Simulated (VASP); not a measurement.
# Pt2Cl: results and run times by method

The system is a crystal of composition Pt2Cl. A run at the r²SCAN level (3 atoms, 9×9×9 k mesh) finished in 4.3 min in VASP, with 1 MPI rank on an Intel Xeon Platinum 8481C (Sapphire Rapids). Every run below took under five minutes.

Starting cell: 3 atoms, space group Fm-3m, edges of 4.394 Å, angles of 60°, 19.99 Å³ per atom. Relaxation of cell and atoms, computed with VASP 6.6.1. Settings: plane waves to 500 eV with PAW (Cl, Pt); a 6×6×6 k mesh; no spin polarisation. PBE took 34 s with 1 MPI rank on an Intel Xeon. Result: relaxed volume 18.33 Å³/atom, no gap.

Another cell: 3 atoms, space group Fm-3m, edges of 4.536 Å, angles of 60°, 22.00 Å³ per atom. Single point with fields on a grid, run with VASP 6.6.1. Settings: plane waves to 550 eV with PAW (Cl, Pt); a 9×9×9 k mesh; no spin polarisation. r²SCAN took 4.3 min with 1 MPI rank on an Intel Xeon Platinum 8481C (Sapphire Rapids). Result: no gap, pressure −12.8 GPa.

The time of r²SCAN includes a first step with PBE, which took 58 s.

Each step of the r²SCAN run was launched with `mpirun -np 1 vasp_std > vasp.out`.

Each time is the wall time of a single run on a shared host, where other jobs can slow it. Results belong to these settings; their convergence is not shown here.
